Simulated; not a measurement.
# What PBE and CCSD(T) cost for C2H6BNOS

C2H6BNOS (SMILES CC(=N)SBO) has 12 atoms, and is taken here as neutral and with spin multiplicity 1. A run at the CCSD(T)/def2-TZVPP level (281 basis functions) finished in 5.2 min, on 4 threads of an Arm Neoverse V1. Every run below took under ten minutes.

Neighbour distances include: C–S 1.80 Å, B–S 1.81 Å, C–N 1.26 Å, B–O 1.35 Å. Single points, run with an electronic-structure code. Each run used 4 threads of an Arm Neoverse V1.

| Method | Basis | Energy (hartree) | Correlation energy (hartree) | HOMO–LUMO gap (eV) | Dipole (D) | Wall time | Notes |
| --- | --- | --- | --- | --- | --- | --- | --- |
| PBE-D4 | def2-TZVPP (281 functions) | −632.56179 | – | 4.68 | 1.33 | 3.1 s | also forces |
| r²SCAN-D4 | def2-TZVPP (281 functions) | −632.85796 | – | 5.21 | 1.32 | 6.0 s | also forces |
| PBE0-D4 | def2-TZVPP (281 functions) | −632.60648 | – | 6.87 | – | 3.8 s |  |
| ωB97M-V | def2-TZVPP (281 functions) | −632.89907 | – | 11.05 | 1.43 | 15 s | also forces |
| ωB97X-V | def2-TZVPP (281 functions) | −632.87870 | – | 11.35 | – | 9.5 s |  |
| B2PLYP | def2-TZVPP (281 functions) | −632.69776 | – | – | – | 7.5 s | 10 frozen orbitals |
| MP2 | def2-QZVPP (535 functions) | −632.07309 | −1.12556 | – | – | 35 s | 10 frozen orbitals |
| CCSD(T) | def2-TZVPP (281 functions) | −632.06437 | −1.13881 | – | – | 5.2 min | 10 frozen orbitals |

At the same numerical settings on the same kind of machine, r²SCAN-D4/def2-TZVPP took about 1.9 times as long as PBE-D4/def2-TZVPP, and ωB97M-V/def2-TZVPP about 4.7 times. No ratio to PBE-D4/def2-TZVPP is drawn for the other higher levels, since the runs differ in settings.

The CCSD(T)/def2-TZVPP run was launched with `dft run in.yaml --threads 4 --pin off --events-out ev --progress --plain --max-ram 10444MiB`.

Each time is the wall time of a single run on a shared host, where other jobs can slow it. The program was a development build of December 2026, and later builds may differ in speed. Unless noted, its times include a search for a lower state from other starts. The results hold for the settings shown, and need not be converged.
